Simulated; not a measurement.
# What PBE and HSE06 cost for RuC

The system is a crystal of composition RuC. A run at the HSE06 level (2 atoms, 8×8×8 k mesh) took 2.6 min, on 1 thread of an Intel Xeon 6975P-C (Granite Rapids). Every run below took under five minutes.

Cell: 2 atoms, space group F-43m, edges of 3.218 Å, angles of 60°, 11.78 Å³ per atom. Single points with forces and stress, run with an electronic-structure code. Settings: no spin polarisation. Each one ran with 1 thread of an Intel Xeon 6975P-C (Granite Rapids).

| Method | Basis | k mesh | Gap (eV) | Pressure (GPa) | Wall time | Notes |
| --- | --- | --- | --- | --- | --- | --- |
| PBE | PAW, 420 eV | 6×6×6 | 0.71 | 0.4 | 0.45 s |  |
| r²SCAN | PAW, 500 eV | 10×10×10 | 0.83 | −3.3 | 1.8 s |  |
| HSE06 | PAW, 420 eV | 8×8×8 | 1.25 | −8.6 | 2.6 min | also bands on a path, DOS, populations and fields on a grid |

No ratio to PBE is drawn for r²SCAN or HSE06, since the runs differ in settings.

The HSE06 run was launched with `dft run input.yaml --threads 1 --pin off --max-ram 2560MiB --backend cpu --events-out ev --progress --plain --runs-dir out`.

Times are wall-clock times, each measured once on a shared host, where other jobs can slow it. The program was a development build of December 2026, and later builds may differ in speed. Gaps are read on the k mesh, which can miss the band edges. Results belong to these settings; their convergence is not shown here.
